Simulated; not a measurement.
# In2H2O4 at 8 levels of theory: results, times and hardware

In2H2O4 has 8 atoms, and is taken here as neutral and with spin multiplicity 1. A run at the CCSD(T)/def2-SVP level (118 basis functions) finished in 15 s, on 4 threads of an Intel Xeon Platinum 8259CL (Cascade Lake), building on an earlier run. Every run below took under a minute.

Neighbour distances include: In–In 3.34 Å, In–O 2.08 to 2.55 Å, O–O 1.46 Å, In–H 1.70 Å. Single points, computed with an electronic-structure code. Settings: no search from other starts. Each run used 4 threads of an Intel Xeon Platinum 8259CL (Cascade Lake).

| Method | Basis | Energy (hartree) | Correlation energy (hartree) | HOMO–LUMO gap (eV) | Dipole (D) | Wall time | Notes |
| --- | --- | --- | --- | --- | --- | --- | --- |
| PBE-D4 | def2-TZVP (236 functions) | −682.15469 | – | 3.00 | 3.83 | 3.0 s | core potential; started from an earlier run; also forces |
| r²SCAN-D4 | def2-TZVP (236 functions) | −682.43933 | – | 3.58 | – | 4.2 s | core potential; started from an earlier run |
| HF | STO-3G (76 functions) | −11662.30350 | – | 11.08 | – | 1.1 s |  |
| LC-ωPBE | def2-TZVP (236 functions) | −682.29249 | – | 9.59 | – | 3.6 s | core potential; started from an earlier run |
| PBE0-D4 | def2-TZVP (236 functions) | −682.11354 | – | 5.23 | – | 4.3 s | core potential; started from an earlier run |
| ωB97M-V | def2-TZVP (236 functions) | −682.25031 | – | 8.83 | – | 11 s | core potential; started from an earlier run |
| MP2 | def2-TZVP (236 functions) | −680.57757 | −1.52577 | – | – | 5.5 s | 12 frozen orbitals; core potential; started from an earlier run |
| CCSD(T) | def2-SVP (118 functions) | −679.64330 | −0.98015 | – | – | 15 s | 12 frozen orbitals; core potential; started from an earlier run |

No ratio to PBE-D4/def2-TZVP is drawn for the higher levels, since the runs differ in settings.

The CCSD(T)/def2-SVP run was launched with `dft run in.yaml --threads 4 --pin off --events-out ev --progress --plain --max-ram 4787MiB`.

Times are wall-clock times, each measured once on a shared host, where other jobs can slow it. The program was a development build of December 2026, and later builds may differ in speed. Results belong to these settings; their convergence is not shown here.
